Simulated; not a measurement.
# What HF and r²SCAN cost for CH5B2

CH5B2 (SMILES B=C[BH3-]) has 8 atoms, and is taken here with a charge of −1 and with spin multiplicity 1. A run at the r²SCAN-D4/def2-SVPD level (100 basis functions) finished in 1.2 s, on 2 threads of an Arm Neoverse V1. Every run below took under ten seconds.

Neighbour distances: B–C 1.36 to 1.69 Å, C–H 1.08 Å, B–H 1.17 to 1.23 Å. Single points, run with an electronic-structure code. Hardware for each run: 2 threads of an Arm Neoverse V1.

| Method | Basis | Energy (hartree) | Wall time | Notes |
| --- | --- | --- | --- | --- |
| r²SCAN-D4 | def2-SVPD (100 functions) | −90.63238 | 1.2 s | no search from other starts |
| HF | STO-3G (20 functions) | −88.83933 | 0.08 s |  |

No cost ratio is given, since the runs differ in settings.

The r²SCAN-D4/def2-SVPD run was launched with `dft run input.yaml --threads 2 --pin off --max-ram 4350MiB --events-out events.jsonl --progress --plain --runs-dir runs`.

Each time is the wall time of a single run on a shared host, where other jobs can slow it. The program was a development build of December 2026, and later builds may differ in speed. Unless noted, its times include a search for a lower state from other starts. Results belong to these settings; their convergence is not shown here.
